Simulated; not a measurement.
# What PBE and r²SCAN cost for CrCl3

The system is a periodic cell of composition CrCl3. A relaxation of cell and atoms at the r²SCAN level (16 atoms, 5×5×3 k mesh) needed 2.1 min, on 8 threads of an Intel Xeon 6975P-C (Granite Rapids). Every run below took under five minutes.

Starting cell: 16 atoms, edges of 5.996, 5.996 and 12.580 Å, angles of 98.6°, 98.7° and 120°, 23.36 Å³ per atom. Relaxations of cell and atoms, run with an electronic-structure code. Further output: populations and fields on a grid. Settings: a 5×5×3 k mesh; spin-polarised.

| Method | Basis | Relaxed volume (Å³/atom) | Gap (eV) | Wall time | Hardware |
| --- | --- | --- | --- | --- | --- |
| PBE-D3(BJ) | PAW, 420 eV | 22.15 | 1.85 | 2.2 min | 8 threads, Arm Neoverse V1 |
| PBEsol | PAW, 420 eV | 23.45 | 1.76 | 3.0 min | 4 threads, Intel Xeon Platinum 8488C (Sapphire Rapids) |
| r²SCAN | PAW, 500 eV | 23.56 | 2.59 | 2.1 min | 8 threads, Intel Xeon 6975P-C (Granite Rapids) |

No ratio to PBE-D3(BJ) is drawn for r²SCAN, since the runs differ in hardware and settings.

The r²SCAN run was launched with `dft run input.yaml --threads 8 --pin off --max-ram 16384MiB --backend cpu --events-out ev --progress --plain --runs-dir out`.

Each time is the wall time of a single run on a host shared with other jobs, which makes it rough. The program was a development build of December 2026, and later builds may differ in speed. With spin, its times can include a search for a lower state. Gaps are read on the k mesh, which can miss the band edges. Some runs may not have reached the lowest state. The results hold for the settings shown, and need not be converged.
